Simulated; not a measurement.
# Timings for AlSnPH3F: HF and r²SCAN

AlSnPH3F (SMILES [F][Sn]#[PH][AlH2]) has 7 atoms, and is taken here as neutral and with spin multiplicity 1. A run at the r²SCAN-D4/def2-SVP level (91 basis functions) finished in 2.8 s, on 1 thread of an Arm Neoverse V1. Every run below took under ten seconds.

Neighbour distances include: Sn–P 2.54 Å, Sn–F 2.06 Å, Al–P 2.30 Å, P–H 1.41 Å. Single points, computed with an electronic-structure code. Each one ran with 1 thread of an Arm Neoverse V1.
- r²SCAN-D4 (def2-SVP, 91 functions; no search from other starts; core potential): 2.8 s; energy −899.47984 hartree, HOMO–LUMO gap 2.46 eV
- HF (STO-3G, 53 functions): 0.74 s; energy −6638.95977 hartree

No cost ratio is given, since the runs differ in settings.

The r²SCAN-D4/def2-SVP run was launched with `dft run input.yaml --threads 1 --pin off --max-ram 2610MiB --events-out events.jsonl --progress --plain --runs-dir runs`.

Each time is the wall time of a single run on a host shared with other jobs, which makes it rough. The times of the program are those of a development build of December 2026. Unless noted, its times include a search for a lower state from other starts. Results belong to these settings; their convergence is not shown here.
